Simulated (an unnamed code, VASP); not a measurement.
# Timings for W16SiSe31: PBEsol, HSE06 and more

The system is a slab of composition W16SiSe31. A run at the HSE06 level (48 atoms, 1×1×1 k mesh) finished in 39 s in the unnamed code, on one NVIDIA GB200 GPU and 8 threads of an Arm Neoverse V2.

Cell: 48 atoms, edges of 13.081, 13.081 and 18.000 Å, angles of 90°, 90° and 120°. Single points with forces, populations and analysis of states, computed with the unnamed code. Settings: a 1×1×1 k mesh; no spin polarisation. Each run used one NVIDIA GB200 GPU and 8 threads of an Arm Neoverse V2.

| Method | Basis | Gap (eV) | Largest force (eV/Å) | Wall time |
| --- | --- | --- | --- | --- |
| r²SCAN | PAW, 500 eV | 1.11 | 0.158 | 6.3 s |
| HSE06 | PAW, 420 eV | 1.56 | 0.223 | 39 s |

No ratio is drawn from the two times, since the runs differ in settings.

The cell is the same as above. Single points with forces and stress, computed with VASP 6.6.1. Settings: a 1×1×1 k mesh; no spin polarisation.

| Method | Basis | Gap (eV) | Largest force (eV/Å) | Hardware |
| --- | --- | --- | --- | --- |
| PBEsol | PAW (Se, Si, W_sv), 400 eV | 1.00 | 0.071 | 1 MPI rank, Intel Xeon Platinum 8259CL (Cascade Lake) |
| r²SCAN | PAW (Se, Si, W_sv), 440 eV | 1.10 | 0.166 | 1 MPI rank, Intel Xeon |

The HSE06 run was launched with `dft run in.yaml --threads 8 --pin off --max-ram 118750MiB --runs-dir r --events-out ev --progress --plain --backend cuda --devices 0, --max-vram 170GiB`.

Times are wall-clock times, each measured once on a shared host, where other jobs can slow it. Other jobs may have used the GPU too. The unnamed code was a development build of December 2026, and later builds may differ in speed. Gaps lie between the cell's highest filled and lowest empty level on the k mesh. The results hold for the settings shown, and need not be converged.
